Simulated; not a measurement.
# The cost of calculations on Si20Br4

The system is a slab of composition Si20Br4. A run at the HSE06 level (24 atoms, 4×6×1 k mesh) finished in 24 min, on 4 threads of an Arm Neoverse N1.

Cell: 24 atoms, edges of 7.735, 3.868 and 30.492 Å, angles of 90°. Single points, computed with an electronic-structure code. Settings: plane waves to 420 eV with PAW (an earlier set); no spin polarisation. Each one ran with 4 threads of an Arm Neoverse N1.
- PBE (6×12×1 mesh; also forces): 2.3 min; gap 0.89 eV, largest force 0.008 eV/Å
- HSE06 (4×6×1 mesh; also fields on a grid): 24 min; gap 1.51 eV

No ratio is drawn from the two times, since the runs differ in settings.

Another structure of this composition, at the start: 24 atoms, edges of 7.687, 3.843 and 30.414 Å, angles of 90°. Relaxation of the atoms, computed with an electronic-structure code. Settings: plane waves to 500 eV with PAW (an earlier set); a 3×5×1 k mesh; no spin polarisation. r²SCAN+rVV10 took 2.3 min on 4 threads of an Intel Xeon 6975P-C (Granite Rapids). Result: gap 1.05 eV.

The HSE06 run was launched with `dft run input.yaml --threads 4 --pin off --max-ram 10240MiB --backend cpu --events-out ev --progress --plain --runs-dir out`.

Times are wall-clock times, each measured once on a host shared with other jobs, which makes it rough. The program was a development build of December 2026, and later builds may differ in speed. Gaps lie between the cell's highest filled and lowest empty level on the k mesh. Results belong to these settings; their convergence is not shown here.
